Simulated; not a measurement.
# Timings for FeBiO3: PBE and r²SCAN

The system is a crystal of composition FeBiO3. A run at the r²SCAN level (10 atoms, 7×8×7 k mesh) needed 5.1 min, on 4 threads of an Intel Xeon Platinum 8488C (Sapphire Rapids). Every run below took under ten minutes.

Cell: 10 atoms, space group R3c, edges of 5.577, 5.577 and 5.629 Å, angles of 119.7°, 90° and 120°, 12.44 Å³ per atom. Single point with forces, stress, populations and field gradients, computed with an electronic-structure code. Settings: plane waves to 500 eV with PAW; a 7×8×7 k mesh; spin-polarised. r²SCAN took 5.1 min on 4 threads of an Intel Xeon Platinum 8488C (Sapphire Rapids). Result: gap 1.93 eV, pressure −1.0 GPa.

Starting cell: 10 atoms, space group R3c, edges of 5.686, 5.686 and 5.739 Å, angles of 119.7°, 90° and 120°, 13.18 Å³ per atom. Relaxation of the atoms, run with an electronic-structure code. Further output: populations and field gradients. Settings: plane waves to 420 eV with PAW; a 7×8×7 k mesh; spin-polarised. PBE took 6.3 min on 4 threads of an Intel Xeon Platinum 8488C (Sapphire Rapids). Result: gap 1.11 eV.

The r²SCAN run was launched with `dft run input.yaml --threads 4 --pin off --max-ram 8192MiB --backend cpu --events-out ev --progress --plain --runs-dir out`.

Times are wall-clock times, each measured once on a shared host, where other jobs can slow it. The times of the program are those of a development build of December 2026. With spin, its times can include a search for a lower state. Gaps are read on the k mesh, which can miss the band edges. Some runs may not have reached the lowest state. The results hold for the settings shown, and need not be converged.
